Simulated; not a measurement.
What PBE and HSE06 cost for VSi47C48

The system is a supercell of composition VSi47C48 with a charge of −1 per cell. A run at the HSE06 level (96 atoms, 1×1×1 shifted k mesh) needed 38 s, on one NVIDIA H100 GPU and 4 threads of an AMD EPYC 7R13 (Zen 3), building on an earlier run. Every run below took under a minute.

Cell: 96 atoms, edges of 10.718, 10.718 and 10.129 Å, angles of 90°, 90° and 120°, 10.50 Å³ per atom. Single points with forces, run with an electronic-structure code. Settings: a 1×1×1 shifted k mesh; spin-polarised; total moment held. Each run used one NVIDIA H100 GPU and 4 threads of an AMD EPYC 7R13 (Zen 3).

Method  Basis                         Gap (eV)  Largest force (eV/Å)  Net moment (μB)  Wall time  Notes
PBE     PAW (an earlier set), 420 eV  0.74      0.011                 2.00             2.3 s      started from an earlier run
r²SCAN  PAW (an earlier set), 500 eV  1.35      0.237                 2.00             3.1 s
HSE06   PAW (an earlier set), 420 eV  –         0.278                 –                38 s       started from an earlier run; also populations, field gradients and analysis of states

No ratio to PBE is drawn for r²SCAN or HSE06, since the runs differ in settings. At one k point in this cell, the results of HSE06 may be off.

Times are wall-clock times, each measured once on a shared host, where other jobs can slow it. Other jobs may have used the GPU too. The program was a development build of December 2026, and later builds may differ in speed. With spin, its times can include a search for a lower state. Gaps lie between the cell's highest filled and lowest empty level on the k mesh. Some runs may not have reached the lowest state. Results belong to these settings; their convergence is not shown here.
